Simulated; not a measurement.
Timings for C2H3Zn: r²SCAN, CCSD(T) and more

C2H3Zn (SMILES C=[C][ZnH]) has 6 atoms, and is taken here as neutral and with spin multiplicity 2. A run at the CCSD(T)/def2-SVP level (74 basis functions) needed 21 s, on 1 thread of an Arm Neoverse V2. Every run below took under a minute.

Neighbour distances: Zn–C 1.88 Å, C–C 1.31 Å, Zn–H 1.53 Å, C–H 1.10 Å. Single points, computed with an electronic-structure code. Settings: unrestricted. Hardware for each run: 1 thread of an Arm Neoverse V2.

Method   Basis                       Energy (hartree)  Correlation energy (hartree)  Dipole (D)  Wall time  Notes
PBE0     def2-TZVPD (152 functions)  −1856.98103       –                             0.42        9.3 s      also forces
MP2      def2-TZVPP (168 functions)  −1856.34425       −1.12388                      –           16 s       7 frozen orbitals
CCSD(T)  def2-SVP (74 functions)     −1855.52036       −0.63248                      –           21 s       7 frozen orbitals

No ratio to PBE0/def2-TZVPD is drawn for MP2/def2-TZVPP or CCSD(T)/def2-SVP, since the runs differ in settings. ⟨S²⟩ of the unrestricted determinant reaches 0.96, against 0.75 for a pure spin state.

Another geometry was used too. Neighbour distances: Zn–C 1.92 Å, C–C 1.29 Å, Zn–H 1.50 Å, C–H 1.09 Å. Single point, run with an electronic-structure code. Settings: def2-SVP (74 functions); unrestricted; no search from other starts. r²SCAN-D4 took 3.9 s on 1 thread of an Arm Neoverse V2. Result: energy −1856.91808 hartree.

The CCSD(T)/def2-SVP run was launched with:
    dft run input.yaml --threads 1 --pin off --max-ram 2610MiB --events-out events.jsonl --progress --plain --runs-dir runs

Times are wall-clock times, each measured once on a shared host, where other jobs can slow it. The program was a development build of December 2026, and later builds may differ in speed. Unless noted, its times include a search for a lower state from other starts. Results belong to these settings; their convergence is not shown here.
